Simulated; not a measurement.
# How long does CCSD(T) take for CH3OSe?

CH3OSe has 6 atoms, and is taken here with a charge of +1 and with spin multiplicity 1. A run at the CCSD(T)/def2-TZVPP level (152 basis functions) took 51 s, on 2 threads of an Arm Neoverse V1. Every run below took under a minute.

Neighbour distances include: Se–O 1.75 Å, C–Se 1.81 Å, Se–H 1.48 Å, O–H 0.97 Å. Single points, computed with an electronic-structure code. Settings: def2-TZVPP (152 functions). Hardware for each run: 2 threads of an Arm Neoverse V1.

| Method | Energy (hartree) | Correlation energy (hartree) | HOMO–LUMO gap (eV) | Wall time | Notes |
| --- | --- | --- | --- | --- | --- |
| PBE-D4 | −2515.77660 | – | – | 1.7 s |  |
| r²SCAN-D4 | −2516.18577 | – | – | 4.0 s |  |
| B3LYP-D4 | −2516.29912 | – | – | 3.5 s |  |
| PBE0-D4 | −2515.84397 | – | 3.89 | 3.5 s |  |
| ωB97M-V | −2516.07639 | – | – | 9.5 s |  |
| CCSD(T) | −2514.61145 | −0.70053 | – | 51 s | 11 frozen orbitals |

With matching settings and hardware, r²SCAN-D4 took about 2.3 times as long as PBE-D4, ωB97M-V about 5.6 times and CCSD(T) about 30 times.

The CCSD(T) run was launched with `dft run in.yaml --threads 2 --pin off --events-out ev --progress --plain --max-ram 4352MiB`.

Times are wall-clock times, each measured once on a shared host, where other jobs can slow it. The program was a development build of December 2026, and later builds may differ in speed. Unless noted, its times include a search for a lower state from other starts. The results hold for the settings shown, and need not be converged.
